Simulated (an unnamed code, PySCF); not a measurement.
CH11PSi3 at 6 levels of theory: results, times and hardware

CH11PSi3 (SMILES C[SiH2]P([SiH3])[SiH3]) has 16 atoms, and is taken here as neutral and with spin multiplicity 1. A run at the MP2/def2-TZVPP level (353 basis functions) needed 9.3 s in the unnamed code, on 4 threads of an Arm Neoverse V1.

Neighbour distances: Si–P 2.27 to 2.28 Å, Si–C 1.88 Å, Si–H 1.49 Å, C–H 1.10 Å. Single points, run with the unnamed code. Hardware for each run: 4 threads of an Arm Neoverse V1.

Method   Basis                       Energy (hartree)  Correlation energy (hartree)  HOMO–LUMO gap (eV)  Dipole (D)  Wall time  Notes
PBE0     def2-SVPD (204 functions)   −1253.62676       –                             7.04                0.99        6.3 s      also forces
MP2      def2-TZVPP (353 functions)  −1252.61807       −0.72335                      –                   –           9.3 s      21 frozen orbitals
CCSD(T)  def2-SVP (141 functions)    −1252.11150       −0.68727                      –                   –           13 s       21 frozen orbitals

No ratio to PBE0/def2-SVPD is drawn for MP2/def2-TZVPP or CCSD(T)/def2-SVP, since the runs differ in settings.

Another geometry was used too. Neighbour distances: Si–P 2.22 to 2.23 Å, Si–C 1.90 Å, Si–H 1.46 to 1.47 Å, C–H 1.09 Å. NMR calculations, run with PySCF 2.14.0 (with in-house routines). Settings: density fitting. Hardware for each run: 1 thread of an Arm Neoverse N1.

Method   Basis                          Mean C shielding (ppm)  Mean H shielding (ppm)  HOMO–LUMO gap (eV)  Notes
KT2      6-311+G(2d,p) (233 functions)  195.4                   28.50                   4.91                also field gradients and a triplet excitation
ωB97X-D  pcSseg-1 (168 functions)       193.0                   28.73                   10.62               continuum solvent, chloroform

Neighbour distances: Si–P 2.22 to 2.23 Å, Si–C 1.90 Å, Si–H 1.46 to 1.47 Å, C–H 1.09 Å. Single point, computed with the unnamed code. Settings: def2-SVP (141 functions); no search from other starts. r²SCAN-D4 took 2.2 s on 4 threads of an Arm Neoverse V1. Result: energy −1254.03305 hartree.

The MP2/def2-TZVPP run was launched with:
    dft run input.yaml --threads 4 --pin off --max-ram 7830MiB --events-out events.jsonl --progress --plain --runs-dir runs

Each time is the wall time of a single run on a host shared with other jobs, which makes it rough. The unnamed code was a development build of December 2026, and later builds may differ in speed. Unless noted, its times include a search for a lower state from other starts. The results hold for the settings shown, and need not be converged.
